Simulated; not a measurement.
# Timings for C7H7FO: r²SCAN, CCSD(T) and more

C7H7FO (SMILES O=CC1=CCCC(F)=C1) has 16 atoms, and is taken here as neutral and with spin multiplicity 1. A run at the CCSD(T)/def2-SVP level (161 basis functions) took 2.7 min, on 2 threads of an Arm Neoverse V2. Every run below took under five minutes.

Neighbour distances: C–F 1.34 Å, C–O 1.22 Å, C–C 1.35 to 1.54 Å, C–H 1.10 to 1.13 Å. Single points, computed with an electronic-structure code. Each one ran with 2 threads of an Arm Neoverse V2.
- MP2 (def2-TZVPP, 377 functions; 9 frozen orbitals): 39 s; energy −445.17444 hartree, correlation energy −1.59065 hartree
- CCSD(T) (def2-SVP, 161 functions; 9 frozen orbitals): 2.7 min; energy −444.46514 hartree, correlation energy −1.39114 hartree

No ratio is drawn from the two times, since the runs differ in settings.

Another geometry was used too. Neighbour distances: C–F 1.35 Å, C–O 1.20 Å, C–C 1.33 to 1.53 Å, C–H 1.08 to 1.11 Å. Single point, computed with an electronic-structure code. Settings: def2-SVP (161 functions); no search from other starts. r²SCAN-D4 took 5.4 s on 2 threads of an Arm Neoverse V2. Result: energy −445.41791 hartree, HOMO–LUMO gap 3.15 eV.

The CCSD(T)/def2-SVP run was launched with `dft run input.yaml --threads 2 --pin off --max-ram 5220MiB --events-out events.jsonl --progress --plain --runs-dir runs`.

Times are wall-clock times, each measured once on a shared host, where other jobs can slow it. The times of the program are those of a development build of December 2026. Unless noted, its times include a search for a lower state from other starts. The results hold for the settings shown, and need not be converged.
